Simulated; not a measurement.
# Timings for La2Co2Se2O3: PBE, r²SCAN and more

The system is a crystal of composition La2Co2Se2O3. A run at the r²SCAN+U level (9 atoms, 7×7×7 k mesh) finished in 23 s, on 4 threads of an Intel Xeon Platinum 8375C (Ice Lake). Every run below took under a minute.

Cell: 9 atoms, space group I4/mmm, edges of 9.630 Å, angles of 155.7°, 155.7° and 34.7°, 16.84 Å³ per atom. Single points with forces and stress, computed with an electronic-structure code.
- LDA+U (plane waves to 420 eV with PAW; 8×8×8 mesh; U = 3.3 eV on Co; spin-polarised; started from an earlier run; also populations): 16 s on 8 threads of an Arm Neoverse V1; gap 0.91 eV, pressure −5.0 GPa, largest force 0.315 eV/Å, net moment 6.00 μB
- PBE+U (plane waves to 420 eV with PAW; 6×6×6 mesh; U = 3.3 eV on Co; spin-polarised; started from an earlier run; also populations): 12 s on 4 threads of an Arm Neoverse V2; gap 1.33 eV, pressure 3.8 GPa, largest force 0.171 eV/Å, net moment 6.00 μB
- r²SCAN+U (plane waves to 500 eV with PAW (an earlier set); 7×7×7 mesh; U = 3 eV on Co; no spin polarisation): 23 s on 4 threads of an Intel Xeon Platinum 8375C (Ice Lake); no gap, pressure −4.8 GPa, largest force 1.257 eV/Å

No ratio to PBE+U is drawn for r²SCAN+U, since the runs differ in hardware and settings.

The r²SCAN+U run was launched with `dft run input.yaml --threads 4 --pin off --max-ram 10240MiB --backend cpu --events-out ev --progress --plain --runs-dir out`.

Each time is the wall time of a single run on a host shared with other jobs, which makes it rough. The program was a development build of December 2026, and later builds may differ in speed. Gaps are read on the k mesh, which can miss the band edges. Results belong to these settings; their convergence is not shown here.
